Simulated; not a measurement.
# The cost of calculations on Si63C63Cl

The system is a supercell of composition Si63C63Cl with a charge of −2 per cell. A run at the HSE06 level (127 atoms, 1×1×1 shifted k mesh) needed 75 s, on one NVIDIA H100 GPU and 4 threads of an AMD EPYC 7R13 (Zen 3), building on an earlier run. Every run below took under five minutes.

Cell: 127 atoms, edges of 12.388 Å, angles of 60°, 10.58 Å³ per atom. Single points with forces, run with an electronic-structure code. Settings: spin-polarised; total moment held. Hardware for each run: one NVIDIA H100 GPU and 4 threads of an AMD EPYC 7R13 (Zen 3).

| Method | Basis | k mesh | Gap (eV) | Largest force (eV/Å) | Net moment (μB) | Wall time | Notes |
| --- | --- | --- | --- | --- | --- | --- | --- |
| PBE | PAW (an earlier set), 420 eV | 1×1×1 shifted | none | 0.022 | 3.00 | 3.6 s | started from an earlier run |
| r²SCAN | PAW (an earlier set), 500 eV | 2×2×2 shifted | none | 0.250 | 3.00 | 16 s |  |
| HSE06 | PAW (an earlier set), 420 eV | 1×1×1 shifted | – | 0.322 | – | 75 s | started from an earlier run; also populations, field gradients and analysis of states |

No ratio to PBE is drawn for r²SCAN or HSE06, since the runs differ in settings. At one k point in this cell, the results of HSE06 may be off.

Each time is the wall time of a single run on a host shared with other jobs, which makes it rough. Other jobs may have used the GPU too. The times of the program are those of a development build of December 2026. With spin, its times can include a search for a lower state. The 1×1×1 mesh is coarse, and a denser one would cost more. The results hold for the settings shown, and need not be converged.
